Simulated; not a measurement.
# Timings for Mg2O5: PBE and r²SCAN

The system is a crystal of composition Mg2O5. A run at the r²SCAN level (7 atoms, 12×12×4 k mesh) finished in 19 s, on 1 thread of an Arm Neoverse V2. Every run below took under five minutes.

Cell: 7 atoms, space group P-3m1, edges of 3.133, 3.133 and 8.739 Å, angles of 90°, 90° and 120°, 10.61 Å³ per atom. Single points with forces and stress, run with an electronic-structure code. Settings: a 12×12×4 k mesh; no spin polarisation. Hardware for each run: 1 thread of an Arm Neoverse V2.
- PBE (plane waves to 420 eV with PAW; also bands on a path, DOS, Bader charges, populations and fields on a grid): 70 s; no gap, pressure 0.0 GPa, largest force 0.003 eV/Å
- r²SCAN (plane waves to 500 eV with PAW): 19 s; no gap, pressure −4.8 GPa, largest force 0.431 eV/Å

No cost ratio is given, since the runs differ in settings.

The r²SCAN run was launched with `dft run input.yaml --threads 1 --pin off --max-ram 2560MiB --backend cpu --events-out ev --progress --plain --runs-dir out`.

Times are wall-clock times, each measured once on a host shared with other jobs, which makes it rough. The program was a development build of December 2026, and later builds may differ in speed. The results hold for the settings shown, and need not be converged.
